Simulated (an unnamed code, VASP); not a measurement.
# Timings for Sn10Ge10: HSE06

The system is an interface cell of composition Sn10Ge10. A run at the HSE06 level (20 atoms, 4×4×1 k mesh) took 1.7 min in the unnamed code, on one NVIDIA H100 GPU and 4 threads of an AMD EPYC 7R13 (Zen 3).

Cell: 20 atoms, edges of 4.624, 4.624 and 28.089 Å, angles of 90°. Single point with forces, populations and analysis of states, run with the unnamed code. Settings: plane waves to 420 eV with PAW; a 4×4×1 k mesh; no spin polarisation. HSE06 took 1.7 min on one NVIDIA H100 GPU and 4 threads of an AMD EPYC 7R13 (Zen 3). Result: no gap, largest force 0.150 eV/Å.

Another structure of this composition: 20 atoms, edges of 4.624, 4.624 and 28.918 Å, angles of 90°. Single point with forces and stress, computed with VASP 6.6.1. Settings: plane waves to 410 eV with PAW (Ge_d, Sn_d); a 6×6×1 k mesh; no spin polarisation; PBEsol, with 1 MPI rank on an Intel Xeon. Result: no gap, largest force 0.832 eV/Å.

The forces show that the atoms are well away from equilibrium.

The HSE06 run was launched with `dft run in.yaml --threads 4 --pin off --max-ram 42750MiB --runs-dir r --events-out ev --progress --plain --backend cuda --devices 0, --max-vram 37GiB`.

Each time is the wall time of a single run on a shared host, where other jobs can slow it. Other jobs may have used the GPU too. The times of the unnamed code are those of a development build of December 2026. Results belong to these settings; their convergence is not shown here.
